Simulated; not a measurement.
# How long does CCSD(T) take for MgF?

MgF has 2 atoms, and is taken here with a charge of +1 and with spin multiplicity 1. A run at the CCSD(T)/def2-QZVPP level (120 basis functions) needed 6.0 s, on 1 thread of an Arm Neoverse V1. Every run below took under a minute.

No bond of normal length joins F and Mg, which come within 2.55 Å. Single points, run with an electronic-structure code. Settings: def2-QZVPP (120 functions). Hardware for each run: 1 thread of an Arm Neoverse V1.

| Method | Energy (hartree) | Correlation energy (hartree) | Wall time | Notes |
| --- | --- | --- | --- | --- |
| BLYP | −299.64113 | – | 19 s | unrestricted |
| PBE | −299.41444 | – | 17 s | unrestricted |
| B97M-V | −299.54229 | – | 21 s | unrestricted |
| r²SCAN | −299.55646 | – | 15 s | unrestricted |
| HF | −298.78826 | – | 7.0 s | unrestricted |
| B3LYP | −299.64135 | – | 9.0 s | unrestricted |
| PBE0 | −299.41715 | – | 7.5 s | unrestricted |
| ωB97M-V | −299.58221 | – | 19 s | unrestricted |
| B2PLYP | −299.45495 | – | 15 s | 6 frozen orbitals; unrestricted |
| CCSD(T) | −299.07588 | −0.33064 | 6.0 s | 6 frozen orbitals |

No ratio to PBE is drawn for the higher levels, because of different settings or searches for a lower state. ⟨S²⟩ of the unrestricted determinant reaches 1.00, against 0.00 for a pure spin state. The T1 diagnostic reaches 0.047, so coupled cluster is less dependable here than usual.

The CCSD(T) run was launched with `dft run in.yaml --threads 1 --pin off --events-out ev --progress --plain --max-ram 2393MiB`.

Each time is the wall time of a single run on a host shared with other jobs, which makes it rough. The times of the program are those of a development build of December 2026. Unless noted, its times include a search for a lower state from other starts. The results hold for the settings shown, and need not be converged.
